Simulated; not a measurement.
# How long does CCSD(T) take for CdO2?

CdO2 has 3 atoms, and is taken here as neutral and with spin multiplicity 1. A run at the CCSD(T)/def2-TZVPD level (120 basis functions) needed 42 s, on 4 threads of an Arm Neoverse V1, building on an earlier run. Every run below took under a minute.

Neighbour distances: Cd–O 2.30 Å, O–O 1.26 Å. Single points, computed with an electronic-structure code. Settings: no search from other starts. Each run used 4 threads of an Arm Neoverse V1.

| Method | Basis | Energy (hartree) | Correlation energy (hartree) | HOMO–LUMO gap (eV) | Wall time | Notes |
| --- | --- | --- | --- | --- | --- | --- |
| PBE-D4 | def2-TZVPD (120 functions) | −317.99750 | – | – | 0.80 s | core potential; started from an earlier run |
| r²SCAN-D4 | def2-TZVPD (120 functions) | −318.10738 | – | – | 1.9 s | core potential; started from an earlier run |
| HF | STO-3G (37 functions) | −5559.09293 | – | 7.54 | 0.20 s |  |
| B3LYP-D4 | def2-SVP (59 functions) | −317.95503 | – | – | 0.75 s | core potential |
| HSE06-D4 | def2-TZVP (102 functions) | −317.94367 | – | 1.54 | 1.6 s | core potential; started from an earlier run |
| PBE0-D4 | def2-TZVPD (120 functions) | −317.95159 | – | 2.33 | 1.8 s | core potential; started from an earlier run |
| MP2 | def2-TZVP (102 functions) | −317.44697 | −1.00253 | – | 1.2 s | 2 frozen orbitals; core potential; started from an earlier run |
| CCSD(T) | def2-TZVPD (120 functions) | −317.45453 | −1.00904 | – | 42 s | 2 frozen orbitals; core potential; started from an earlier run |

No ratio to PBE-D4/def2-TZVPD is drawn for the higher levels, because of different settings or a start from an earlier run.

The CCSD(T)/def2-TZVPD run was launched with `dft run in.yaml --threads 4 --pin off --events-out ev --progress --plain --max-ram 3916MiB`.

Times are wall-clock times, each measured once on a host shared with other jobs, which makes it rough. The program was a development build of December 2026, and later builds may differ in speed. The results hold for the settings shown, and need not be converged.
